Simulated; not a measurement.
# CHOS2 at 2 levels of theory: results, times and hardware

CHOS2 (SMILES O=C([S-])S) has 5 atoms, and is taken here with a charge of −1 and with spin multiplicity 3, which need not be its ground state. A run at the PBE0/def2-TZVPD level (178 basis functions) needed 59 s, on 2 threads of an Intel Xeon at 2.5 GHz (Skylake/Cascade Lake).

Neighbour distances: C–S 1.72 to 1.98 Å, C–O 1.22 Å, S–H 1.36 Å. Single point, run with an electronic-structure code. Settings: def2-TZVPD (178 functions); unrestricted. PBE0 took 59 s on 2 threads of an Intel Xeon at 2.5 GHz (Skylake/Cascade Lake). Result: energy −909.92516 hartree.

Another geometry was used too. Neighbour distances: C–S 1.65 to 1.92 Å, C–O 1.20 Å, S–H 1.33 Å. Single point, run with an electronic-structure code. Settings: def2-SVPD (105 functions); unrestricted; no search from other starts. r²SCAN-D4 took 7.5 s on 2 threads of an Intel Xeon at 2.5 GHz (Skylake/Cascade Lake). Result: energy −909.81892 hartree.

The highest filled level lies above zero in at least one run, where the extra charge is then held only by the finite basis.

The PBE0/def2-TZVPD run was launched with `dft run input.yaml --threads 2 --pin off --max-ram 4350MiB --events-out events.jsonl --progress --plain --runs-dir runs`.

Each time is the wall time of a single run on a host shared with other jobs, which makes it rough. The times of the program are those of a development build of December 2026. Unless noted, its times include a search for a lower state from other starts. The results hold for the settings shown, and need not be converged.
